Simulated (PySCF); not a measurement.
# The cost of calculations on C6H6O2S

C6H6O2S (SMILES COC(=O)c1cccs1) has 15 atoms, and is taken here as neutral and with spin multiplicity 1. An NMR calculation at the PBE0/pcSseg-2 level (415 basis functions) took 2.8 min in PySCF, on 2 threads of an Intel Xeon at 2.5 GHz. Every run below took under five minutes.

Neighbour distances: C–S 1.70 to 1.71 Å, C–O 1.20 to 1.42 Å, C–C 1.37 to 1.46 Å, C–H 1.08 to 1.09 Å. NMR calculations, computed with PySCF 2.14.0 (with in-house routines). Settings: pcSseg-2 (415 functions); density fitting. Each one ran with 2 threads of an Intel Xeon at 2.5 GHz.
- KT3: 4.6 min; mean C shielding 61.1 ppm, mean H shielding 25.96 ppm, HOMO–LUMO gap 3.90 eV
- B97-2: 2.9 min; mean C shielding 55.2 ppm, mean H shielding 25.89 ppm, HOMO–LUMO gap 5.43 eV
- PBE0 (also field gradients): 2.8 min; mean C shielding 53.5 ppm, mean H shielding 25.75 ppm, HOMO–LUMO gap 5.71 eV
- ωB97X-D: 4.0 min; mean C shielding 51.8 ppm, mean H shielding 25.85 ppm, HOMO–LUMO gap 9.17 eV

With matching settings and hardware, ωB97X-D took about 0.87 times as long as KT3. A ratio under one can come from fewer iterations or a quieter host. No ratio to KT3 is drawn for PBE0, since the runs differ in settings.

Each time is the wall time of a single run on a shared host, where other jobs can slow it. The results hold for the settings shown, and need not be converged.
